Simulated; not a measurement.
# Hf32SiO63: results and run times by method

The system is a supercell of composition Hf32SiO63 with a charge of −2 per cell. A run at the HSE06 level (96 atoms, 1×1×1 shifted k mesh) took 89 s, on one NVIDIA GB300 GPU and 8 threads of an Arm Neoverse V2. Every run below took under five minutes.

Cell: 96 atoms, edges of 10.192, 10.353 and 10.541 Å, angles of 90°, 99.6° and 90°, 11.42 Å³ per atom. Single points with forces, populations and analysis of states, run with an electronic-structure code. Settings: a 1×1×1 shifted k mesh; no spin polarisation; symmetry off.
- PBE (plane waves to 420 eV with PAW): 9.7 s on one NVIDIA H100 GPU and 4 threads of an AMD EPYC 7R13 (Zen 3); gap 1.35 eV, largest force 0.242 eV/Å
- r²SCAN (plane waves to 500 eV with PAW): 8.6 s on one NVIDIA GB300 GPU and 8 threads of an Arm Neoverse V2; gap 1.58 eV, largest force 0.362 eV/Å
- HSE06 (plane waves to 420 eV with PAW): 89 s on one NVIDIA GB300 GPU and 8 threads of an Arm Neoverse V2; gap 2.16 eV, largest force 0.470 eV/Å
- PBE0 (plane waves to 420 eV with PAW): 1.9 min on one NVIDIA H100 GPU and 4 threads of an AMD EPYC 7R13 (Zen 3); gap 2.89 eV, largest force 0.511 eV/Å

No ratio to PBE is drawn for r²SCAN, HSE06 or PBE0, because of different hardware or settings or a GPU on a shared host. The gap is 0.81 eV wider with HSE06 than with PBE.

The HSE06 run was launched with `dft run in.yaml --threads 8 --pin off --max-ram 118750MiB --runs-dir r --events-out ev --progress --plain --backend cuda --devices 0,`.

Each time is the wall time of a single run on a host shared with other jobs, which makes it rough. Other jobs may have used the GPU too. The program was a development build of December 2026, and later builds may differ in speed. Gaps lie between the cell's highest filled and lowest empty level on the k mesh. The results hold for the settings shown, and need not be converged.
